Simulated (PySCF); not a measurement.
Timings for C13H27P: KT3 and PBE0

C13H27P (SMILES CCCCP(CC(C)C)C1CCCC1) has 41 atoms, and is taken here as neutral and with spin multiplicity 1. An NMR calculation at the PBE0/pcSseg-2 level (889 basis functions) needed 2.0 min in PySCF, on 2 threads of an Arm Neoverse V1.

Neighbour distances: C–P 1.86 Å, C–C 1.52 to 1.55 Å, C–H 1.10 to 1.11 Å. NMR calculations, computed with PySCF 2.14.0 (with in-house routines). Settings: pcSseg-2 (889 functions); density fitting. Each run used 2 threads of an Arm Neoverse V1.

Method  Mean C shielding (ppm)  Mean H shielding (ppm)  HOMO–LUMO gap (eV)  Wall time
KT3     150.9                   29.99                   4.67                67 s
PBE0    154.5                   29.94                   6.48                2.0 min

No ratio is drawn from the two times, since the runs differ in settings.

Each time is the wall time of a single run on a shared host, where other jobs can slow it. The results hold for the settings shown, and need not be converged.
